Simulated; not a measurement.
# The cost of calculations on CHGeSi

CHGeSi has 4 atoms, and is taken here with a charge of +1 and with spin multiplicity 5, which need not be its ground state. A run at the CCSDT(Q)/cc-pVDZ level (64 basis functions) needed 61 s, on 1 thread of an Intel Xeon Platinum 8488C (Sapphire Rapids). Every run below took under five minutes.

Neighbour distances: Ge–Si 2.39 Å, Ge–C 2.09 Å, Si–C 1.74 Å, C–H 1.08 Å. Single points, run with an electronic-structure code. Settings: cc-pVDZ (64 functions). Each one ran with 1 thread of an Intel Xeon Platinum 8488C (Sapphire Rapids).

| Method | Energy (hartree) | Correlation energy (hartree) | Wall time | Notes |
| --- | --- | --- | --- | --- |
| PBE | −2404.15055 | – | 6.5 s | unrestricted |
| revPBE | −2404.44044 | – | 7.0 s | unrestricted |
| r²SCAN | −2404.59891 | – | 12 s | unrestricted; also forces |
| HF | −2402.28202 | – | 3.4 s | unrestricted |
| B3LYP | −2404.72054 | – | 6.5 s | unrestricted |
| PBE0 | −2404.23162 | – | 7.5 s | unrestricted; also forces |
| r²SCANh | −2404.58850 | – | 12 s | unrestricted |
| B2PLYP | −2404.07588 | – | 11 s | 20 frozen orbitals; unrestricted |
| MP2 | −2402.50920 | −0.23864 | 8.0 s | 15 frozen orbitals; restricted open-shell; also forces |
| RPA@PBE | −2402.65474 | −0.41516 | 11 s | 20 frozen orbitals; unrestricted |
| CCSD(T) | −2402.54003 | −0.25801 | 21 s | 20 frozen orbitals; unrestricted; also forces |
| CCSDT(Q) | −2402.54306 | −0.26104 | 61 s | 20 frozen orbitals; unrestricted |

No ratio to PBE is drawn for the higher levels, because of different settings or searches for a lower state. CCSDT(Q) lies 3.03 millihartree below CCSD(T).

The CCSDT(Q) run was launched with `dft run in.yaml --threads 1 --pin off --events-out ev --progress --plain --max-ram 2393MiB`.

Times are wall-clock times, each measured once on a shared host, where other jobs can slow it. The times of the program are those of a development build of December 2026. Unless noted, its times include a search for a lower state from other starts. Results belong to these settings; their convergence is not shown here.
